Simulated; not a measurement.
# Timings for Ag3Ge2: PBE, RPA@PBE and more

Ag3Ge2 has 5 atoms, and is taken here with a charge of −1 and with spin multiplicity 1. A run at the RPA@PBE/def2-TZVPD level (228 basis functions) took 14 s, on 4 threads of an Arm Neoverse V1, building on an earlier run. Every run below took under a minute.

Neighbour distances: Ag–Ag 2.67 to 2.79 Å, Ag–Ge 2.48 to 2.68 Å, Ge–Ge 2.28 Å. Single points, computed with an electronic-structure code. Settings: no search from other starts. Each run used 4 threads of an Arm Neoverse V1.

| Method | Basis | Energy (hartree) | Correlation energy (hartree) | HOMO–LUMO gap (eV) | Wall time | Notes |
| --- | --- | --- | --- | --- | --- | --- |
| PBE-D4 | def2-TZVPD (228 functions) | −4594.58375 | – | 0.92 | 4.9 s | core potential; started from an earlier run; also forces |
| revPBE-D4 | def2-TZVPD (228 functions) | −4595.02340 | – | 0.94 | 4.2 s | core potential; started from an earlier run |
| B97M-V | def2-TZVPD (228 functions) | −4594.33203 | – | 0.96 | 19 s | core potential; started from an earlier run |
| r²SCAN-D4 | def2-TZVPD (228 functions) | −4595.28252 | – | 1.13 | 11 s | core potential; started from an earlier run |
| HF | STO-3G (117 functions) | −19543.09190 | – | 6.78 | 5.5 s |  |
| BHLYP-D4 | def2-TZVPD (228 functions) | −4594.79512 | – | 3.26 | 11 s | core potential; started from an earlier run |
| PBE0-D4 | def2-TZVPD (228 functions) | −4594.60467 | – | 2.15 | 9.0 s | core potential; started from an earlier run |
| MP2 | def2-TZVPD (228 functions) | −4591.15157 | −2.01104 | – | 12 s | 18 frozen orbitals; core potential; started from an earlier run |
| RPA@PBE | def2-TZVPD (228 functions) | −4591.67914 | −2.66544 | – | 14 s | 18 frozen orbitals; core potential; started from an earlier run |

No ratio to PBE-D4/def2-TZVPD is drawn for the higher levels, since the runs differ in settings. The highest filled level lies above zero in at least one run, where the extra charge is then held only by the finite basis.

The RPA@PBE/def2-TZVPD run was launched with `dft run in.yaml --threads 4 --pin off --events-out ev --progress --plain --max-ram 4787MiB`.

Each time is the wall time of a single run on a shared host, where other jobs can slow it. The program was a development build of December 2026, and later builds may differ in speed. Results belong to these settings; their convergence is not shown here.
